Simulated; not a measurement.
# What PBE and PBE0 cost for C8H14O6V

C8H14O6V has 29 atoms, and is taken here with a charge of +1 and with spin multiplicity 5, which need not be its ground state. A run at the PBE0-D4/def2-TZVP level (563 basis functions) took 10 s, on one NVIDIA H100 GPU and 2 threads of an AMD EPYC 7R13 (Zen 3). Every run below took under a minute.

Neighbour distances include: V–O 1.98 to 2.19 Å, C–O 1.28 to 1.44 Å, C–C 1.41 Å, O–H 0.98 Å. Single points, run with an electronic-structure code. Settings: def2-TZVP (563 functions); unrestricted; no search from other starts; density fitting. Each one ran with one NVIDIA H100 GPU and 2 threads of an AMD EPYC 7R13 (Zen 3).

| Method | Energy (hartree) | Wall time | Notes |
| --- | --- | --- | --- |
| PBE-D4 | −1707.71215 | 7.5 s | started from an earlier run |
| r²SCAN-D4 | −1708.37180 | 9.1 s | started from an earlier run |
| PBE0-D4 | −1707.71797 | 10 s |  |

No ratio to PBE-D4 is drawn for r²SCAN-D4 or PBE0-D4, because of different settings or a start from an earlier run.

The PBE0-D4 run was launched with `dft run in.yaml --threads 2 --pin off --events-out ev --progress --plain --max-ram 20480MiB --backend cuda --devices 0, --max-vram 18GiB`.

Each time is the wall time of a single run on a host shared with other jobs, which makes it rough. Other jobs may have used the GPU too. The program was a development build of December 2026, and later builds may differ in speed. Results belong to these settings; their convergence is not shown here.
